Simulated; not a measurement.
# What PBE and CCSD(T) cost for CH8OSiSn

CH8OSiSn (SMILES [OH][SnH2][CH2][SiH3]) has 12 atoms, and is taken here as neutral and with spin multiplicity 1. A run at the CCSD(T)/def2-TZVPP level (266 basis functions) took 5.0 min, on 4 threads of an Arm Neoverse V2. Every run below took under ten minutes.

Neighbour distances include: Sn–O 1.97 Å, Sn–C 2.14 Å, Si–C 1.86 Å, Sn–H 1.70 to 1.71 Å. Single points, computed with an electronic-structure code. Settings: core potential. Each one ran with 4 threads of an Arm Neoverse V2.

| Method | Basis | Energy (hartree) | Correlation energy (hartree) | HOMO–LUMO gap (eV) | Dipole (D) | Wall time | Notes |
| --- | --- | --- | --- | --- | --- | --- | --- |
| PBE-D4 | def2-TZVPP (266 functions) | −621.69845 | – | 5.35 | 1.70 | 3.1 s | also forces |
| r²SCAN-D4 | def2-TZVPP (266 functions) | −621.98595 | – | 6.08 | 1.78 | 6.0 s | also forces |
| B3LYP-D4 | def2-TZVPP (266 functions) | −622.11262 | – | 7.13 | 1.85 | 6.0 s | also forces |
| PBE0-D4 | def2-TZVPP (266 functions) | −621.74901 | – | 7.63 | – | 3.7 s |  |
| ωB97X-V | def2-TZVPP (266 functions) | −621.89654 | – | 11.79 | – | 9.5 s |  |
| B2PLYP | def2-TZVPP (266 functions) | −621.57099 | – | – | – | 7.0 s | 11 frozen orbitals |
| MP2 | def2-QZVPP (506 functions) | −620.89255 | −1.14183 | – | – | 29 s | 11 frozen orbitals |
| CCSD(T) | def2-TZVPP (266 functions) | −620.69052 | −0.95704 | – | – | 5.0 min | 11 frozen orbitals |

On like hardware and at like settings, r²SCAN-D4/def2-TZVPP took about 2.0 times as long as PBE-D4/def2-TZVPP, and B3LYP-D4/def2-TZVPP about 2.0 times. No ratio to PBE-D4/def2-TZVPP is drawn for the other higher levels, since the runs differ in settings.

The CCSD(T)/def2-TZVPP run was launched with `dft run in.yaml --threads 4 --pin off --events-out ev --progress --plain --max-ram 10444MiB`.

Each time is the wall time of a single run on a host shared with other jobs, which makes it rough. The program was a development build of December 2026, and later builds may differ in speed. Unless noted, its times include a search for a lower state from other starts. The results hold for the settings shown, and need not be converged.
